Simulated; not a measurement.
KLi: results and run times by method

KLi has 2 atoms, and is taken here with a charge of +1 and with spin multiplicity 2. A run at the B2PLYP/def2-TZVPP level finished in 3.2 s, on 1 thread of an Intel Xeon at 2.7 GHz. Every run below took under a minute.

No bond of normal length joins Li and K, which come within 4.23 Å. Single points, run with an electronic-structure code. Settings: def2-TZVPP; unrestricted. Hardware for each run: 1 thread of an Intel Xeon at 2.7 GHz.

Method   Energy (hartree)  Wall time  Notes
LDA      −605.37131        0.93 s
ωB97M-V  −607.21100        11 s
B2PLYP   −607.09856        3.2 s      5 frozen orbitals

No ratio to LDA is drawn for ωB97M-V or B2PLYP, because of searches for a lower state.

The B2PLYP run was launched with:
    dft run input.yaml --threads 1 --pin off --max-ram 2560MiB --backend cpu --events-out ev --progress --plain --runs-dir out

Each time is the wall time of a single run on a shared host, where other jobs can slow it. The times of the program are those of a development build of December 2026. Unless noted, its times include a search for a lower state from other starts. Results belong to these settings; their convergence is not shown here.
